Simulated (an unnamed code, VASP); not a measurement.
PbSnF4: results and run times by method

The system is a crystal of composition PbSnF4. A relaxation of cell and atoms at the r²SCAN+rVV10 level (6 atoms, 4×4×6 k mesh) finished in 63 min in VASP, with 1 MPI rank on an AMD EPYC (Zen 5).

Starting cell: 6 atoms, space group Cmmm, edges of 5.529, 5.529 and 3.845 Å, angles of 90°, 90° and 89.8°, 19.59 Å³ per atom. Relaxation of cell and atoms, computed with VASP 6.6.1. Settings: plane waves to 660 eV with PAW (F, Pb_d, Sn_d); a 4×4×6 k mesh; no spin polarisation. r²SCAN+rVV10 took 63 min with 1 MPI rank on an AMD EPYC (Zen 5). Result: relaxed volume 19.36 Å³/atom, gap 2.81 eV.

The time of r²SCAN+rVV10 includes a first relaxation with PBE, which took 7.0 min.

Starting cell: 6 atoms, space group Cmmm, edges of 5.405, 5.405 and 3.621 Å, angles of 90°, 90° and 91.4°, 17.63 Å³ per atom. Relaxation of cell and atoms, run with the unnamed code. Settings: plane waves to 420 eV with PAW; a 4×4×6 k mesh; no spin polarisation; PBEsol. Result: relaxed volume 19.59 Å³/atom, gap 2.75 eV.

Each step of the r²SCAN+rVV10 run was launched with:
    mpirun -np 1 vasp_std > vasp.out

Times are wall-clock times, each measured once on a shared host, where other jobs can slow it. Gaps are read on the k mesh, which can miss the band edges. The results hold for the settings shown, and need not be converged.
